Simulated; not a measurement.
# B5N3H8: results and run times by method

B5N3H8 (SMILES BB1NBNBN1B) has 16 atoms, and is taken here as neutral and with spin multiplicity 3, which need not be its ground state. A run at the PBE0/def2-SVPD level (224 basis functions) took 2.1 min, on 2 threads of an Intel Xeon at 2.5 GHz (Skylake/Cascade Lake). Every run below took under five minutes.

Neighbour distances: B–N 1.40 to 1.48 Å, B–B 1.70 Å, N–H 1.01 Å, B–H 1.20 to 1.25 Å. Single point, computed with an electronic-structure code. Settings: def2-SVPD (224 functions); unrestricted. PBE0 took 2.1 min on 2 threads of an Intel Xeon at 2.5 GHz (Skylake/Cascade Lake). Result: energy −292.79039 hartree.

Another geometry was used too. Neighbour distances: B–N 1.41 to 1.46 Å, B–B 1.66 Å, N–H 1.01 Å, B–H 1.17 to 1.18 Å. Single point, run with an electronic-structure code. Settings: def2-SVP (152 functions); unrestricted; no search from other starts. r²SCAN-D4 took 25 s on 2 threads of an Intel Xeon at 2.5 GHz (Skylake/Cascade Lake). Result: energy −292.99445 hartree.

The PBE0/def2-SVPD run was launched with `dft run input.yaml --threads 2 --pin off --max-ram 5220MiB --events-out events.jsonl --progress --plain --runs-dir runs`.

Each time is the wall time of a single run on a host shared with other jobs, which makes it rough. The times of the program are those of a development build of December 2026. Unless noted, its times include a search for a lower state from other starts. The results hold for the settings shown, and need not be converged.
